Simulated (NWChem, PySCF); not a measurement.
# C3H2ClF3: results and run times by method

C3H2ClF3 (SMILES C#C.FC(F)(F)Cl) has 9 atoms, and is taken here as neutral and with spin multiplicity 1. An NMR calculation at the PBE0/pcSseg-2 level (287 basis functions) took 69 s in PySCF, on 1 thread of an Intel Xeon Platinum 8375C (Ice Lake).

Neighbour distances: C–Cl 1.76 Å, C–F 1.32 Å, C–C 1.21 Å, C–H 1.07 Å. No bond of normal length joins CClF3 and C2H2, which come within 3.40 Å. NMR calculation with field gradients, run with PySCF 2.14.0 (with in-house routines). Settings: pcSseg-2 (287 functions); density fitting. PBE0 took 69 s on 1 thread of an Intel Xeon Platinum 8375C (Ice Lake). Result: mean C shielding 85.0 ppm, mean H shielding 29.85 ppm, HOMO–LUMO gap 8.50 eV.

Another geometry was used too. Neighbour distances: C–Cl 1.76 Å, C–F 1.32 Å, C–C 1.20 Å, C–H 1.06 Å. No bond of normal length joins CClF3 and C2H2, which come within 2.17 Å. Single point, run with NWChem 7.3.0. Settings: 6-31G*, TPSS-D3(0). Result: energy −875.18238 hartree.

The TPSS-D3(0)/6-31G* run was launched with `nwchem sp.nw > sp.out`.

Times are wall-clock times, each measured once on a host shared with other jobs, which makes it rough. The results hold for the settings shown, and need not be converged.
